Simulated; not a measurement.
Timings for Ga4H6O9: PBE, PBE0 and more

Ga4H6O9 has 19 atoms, and is taken here as neutral and with spin multiplicity 1. A run at the PBE0-D4/def2-SVP level (284 basis functions) finished in 20 s, on 4 threads of an Arm Neoverse V1, building on an earlier run. Every run below took under a minute.

Neighbour distances include: Ga–Ga 2.68 to 2.93 Å, Ga–O 1.76 to 2.05 Å, O–O 1.45 Å, Ga–H 1.54 Å. Single points, computed with an electronic-structure code. Settings: def2-SVP (284 functions); no search from other starts; started from an earlier run. Hardware for each run: 4 threads of an Arm Neoverse V1.

Method     Energy (hartree)  HOMO–LUMO gap (eV)  Dipole (D)  Wall time  Notes
PBE-D4     −8376.98901       3.98                3.25        12 s       also forces
r²SCAN-D4  −8378.49242       4.62                –           21 s
PBE0-D4    −8377.12369       6.57                –           20 s

No ratio to PBE-D4 is drawn for r²SCAN-D4 or PBE0-D4, since the runs differ in settings.

The PBE0-D4 run was launched with:
    dft run in.yaml --threads 4 --pin off --events-out ev --progress --plain --max-ram 6963MiB

Times are wall-clock times, each measured once on a shared host, where other jobs can slow it. The times of the program are those of a development build of December 2026. The results hold for the settings shown, and need not be converged.
